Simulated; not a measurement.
# How long does CCSD(T) take for SiN2H8F2?

SiN2H8F2 has 13 atoms, and is taken here as neutral and with spin multiplicity 1. A run at the CCSD(T)/def2-TZVPP level (278 basis functions) finished in 4.1 min, on 8 threads of an Intel Xeon at 2.5 GHz. Every run below took under five minutes.

Neighbour distances: Si–N 1.69 to 1.78 Å, Si–H 1.48 to 1.49 Å, F–H 0.95 to 1.02 Å, N–H 1.00 to 1.01 Å. No bond of normal length joins SiN2H6, HF and HF, which come within 1.48 Å. The geometry need not be a minimum. Single points, computed with an electronic-structure code. Each run used 8 threads of an Intel Xeon at 2.5 GHz.

| Method | Basis | Energy (hartree) | Correlation energy (hartree) | HOMO–LUMO gap (eV) | Wall time | Notes |
| --- | --- | --- | --- | --- | --- | --- |
| LDA | def2-TZVPP (278 functions) | −600.36692 | – | – | 5.5 s |  |
| PBE-D4 | def2-TZVPP (278 functions) | −603.26884 | – | – | 6.5 s |  |
| B97M-V | def2-TZVPP (278 functions) | −603.56970 | – | – | 15 s |  |
| r²SCAN-D4 | def2-TZVPP (278 functions) | −603.57312 | – | – | 8.5 s |  |
| HF | STO-3G (37 functions) | −593.77068 | – | – | 1.1 s |  |
| B3LYP-D4 | def2-TZVPP (278 functions) | −603.78996 | – | – | 10 s |  |
| PBE0-D4 | def2-TZVPP (278 functions) | −603.30555 | – | 8.07 | 10 s |  |
| ωB97M-V | def2-TZVPP (278 functions) | −603.61264 | – | – | 17 s |  |
| PBE-QIDH | def2-TZVPP (278 functions) | −603.18277 | – | – | 20 s | 9 frozen orbitals |
| MP2 | def2-QZVPP (538 functions) | −602.83899 | −1.21395 | – | 57 s | 9 frozen orbitals |
| RPA@PBE | def2-TZVPP (278 functions) | −603.30690 | −1.76796 | – | 16 s | 9 frozen orbitals |
| CCSD(T) | def2-TZVPP (278 functions) | −602.79084 | −1.18975 | – | 4.1 min | 9 frozen orbitals |

No ratio to PBE-D4/def2-TZVPP is drawn for the higher levels, because of different settings or possibly different loads on the hosts.

The CCSD(T)/def2-TZVPP run was launched with `dft run in.yaml --threads 8 --pin off --events-out ev --progress --plain --max-ram 19148MiB`.

Times are wall-clock times, each measured once on a host shared with other jobs, which makes it rough. The times of the program are those of a development build of December 2026. Unless noted, its times include a search for a lower state from other starts. Results belong to these settings; their convergence is not shown here.
